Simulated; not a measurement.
# CuAl36N36: results and run times by method

The system is a supercell of composition CuAl36N36 with a charge of −1 per cell. A run at the HSE06 level (73 atoms, 1×1×1 shifted k mesh) took 1.8 min, on 8 threads of an Arm Neoverse V1, building on an earlier run.

Cell: 73 atoms, edges of 9.389, 9.389 and 10.035 Å, angles of 90°, 90° and 120°, 10.49 Å³ per atom. Single points with forces, run with an electronic-structure code. Settings: no spin polarisation. Each run used 8 threads of an Arm Neoverse V1.
- PBE (plane waves to 420 eV with PAW (an earlier set); 2×2×2 shifted mesh; started from an earlier run; also populations and analysis of states): 30 s; gap 1.68 eV, largest force 0.095 eV/Å
- r²SCAN (plane waves to 500 eV with PAW (an earlier set); 1×1×1 shifted mesh): 15 s; gap 2.24 eV, largest force 0.181 eV/Å
- HSE06 (plane waves to 420 eV with PAW (an earlier set); 1×1×1 shifted mesh; started from an earlier run; also populations and analysis of states): 1.8 min; gap 2.67 eV, largest force 0.247 eV/Å

No ratio to PBE is drawn for r²SCAN or HSE06, since the runs differ in settings.

The HSE06 run was launched with `dft run input.yaml --threads 8 --pin off --max-ram 19783MiB --backend cpu --events-out ev --progress --plain --runs-dir out`.

Each time is the wall time of a single run on a host shared with other jobs, which makes it rough. The program was a development build of December 2026, and later builds may differ in speed. Gaps lie between the cell's highest filled and lowest empty level on the k mesh. The 1×1×1 mesh is coarse, and a denser one would cost more. Results belong to these settings; their convergence is not shown here.
